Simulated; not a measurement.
# The cost of calculations on C3H3FSe

C3H3FSe (SMILES [CH]F.[C]1C[Se]1) has 8 atoms, and is taken here as neutral and with spin multiplicity 1. A run at the r²SCAN-D4/def2-SVP level (103 basis functions) needed 3.6 s, on 2 threads of an Intel Xeon at 2.5 GHz (Skylake/Cascade Lake). Every run below took under ten seconds.

Neighbour distances: C–Se 1.85 to 1.96 Å, C–F 1.29 Å, C–C 1.47 Å, C–H 1.08 to 1.18 Å. No bond of normal length joins C2H2Se and CHF, which come within 1.49 Å. Single points, computed with an electronic-structure code. Each one ran with 2 threads of an Intel Xeon at 2.5 GHz (Skylake/Cascade Lake).
- r²SCAN-D4 (def2-SVP, 103 functions; no search from other starts): 3.6 s; energy −2616.66032 hartree
- HF (STO-3G, 41 functions): 1.4 s; energy −2585.22663 hartree

No ratio is drawn from the two times, since the runs differ in settings.

The r²SCAN-D4/def2-SVP run was launched with `dft run input.yaml --threads 2 --pin off --max-ram 4350MiB --events-out events.jsonl --progress --plain --runs-dir runs`.

Times are wall-clock times, each measured once on a shared host, where other jobs can slow it. The program was a development build of December 2026, and later builds may differ in speed. Unless noted, its times include a search for a lower state from other starts. The results hold for the settings shown, and need not be converged.
